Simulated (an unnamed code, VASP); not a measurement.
# What PBE and HSE06 cost for NaSi24O48

The system is a supercell of composition NaSi24O48 with a charge of +1 per cell. A run at the HSE06 level (73 atoms, 1×1×1 k mesh) needed 17 min in VASP, on one NVIDIA H100 GPU and 4 MPI ranks on an AMD EPYC 7R13 (Zen 3).

Cell: 73 atoms, edges of 10.042, 10.042 and 11.019 Å, angles of 90°, 90° and 120°, 13.18 Å³ per atom. Single points with forces and stress, computed with VASP 6.6.1. Settings: a 1×1×1 k mesh; no spin polarisation.
- PBE (plane waves to 520 eV with PAW (Na_pv, O, Si)): 6.0 min with 1 MPI rank on an Intel Xeon; largest force 0.022 eV/Å
- r²SCAN (plane waves to 580 eV with PAW (Na_pv, O, Si)): 25 min with 1 MPI rank on an AMD EPYC (Zen 5); largest force 0.337 eV/Å
- HSE06 (plane waves to 520 eV with PAW (Na_pv, O, Si); PRECFOCK = Fast; also fields on a grid): 17 min on one NVIDIA H100 GPU and 4 MPI ranks on an AMD EPYC 7R13 (Zen 3); largest force 0.438 eV/Å

No ratio to PBE is drawn for r²SCAN or HSE06, since the runs differ in hardware and settings. The times of r²SCAN and HSE06 include a first step with PBE, which took 6.9 min and 4.8 min. A busy host probably lengthened the run of HSE06.

The cell is the same as above. Single points with forces, run with the unnamed code. Settings: no spin polarisation. Hardware for each run: 8 threads of an Intel Xeon Platinum 8375C (Ice Lake).
- PBE (plane waves to 420 eV with PAW (an earlier set); 1×1×1 shifted mesh): gap 6.38 eV, largest force 0.021 eV/Å
- r²SCAN (plane waves to 500 eV with PAW (an earlier set); 1×1×1 mesh): gap 6.20 eV, largest force 0.333 eV/Å
- HSE06 (plane waves to 420 eV with PAW (an earlier set); 1×1×1 mesh): gap 7.39 eV, largest force 0.411 eV/Å

No ratio to PBE is drawn for r²SCAN or HSE06, since the runs differ in settings.

Each step of the HSE06 (VASP) run was launched with `mpirun -np 4 vasp_gam > vasp.out`.

Times are wall-clock times, each measured once on a host shared with other jobs, which makes it rough. Other jobs may have used the GPU too. The unnamed code was a development build of December 2026. Gaps lie between the cell's highest filled and lowest empty level on the k mesh. The 1×1×1 mesh is coarse, and a denser one would cost more. The results hold for the settings shown, and need not be converged.
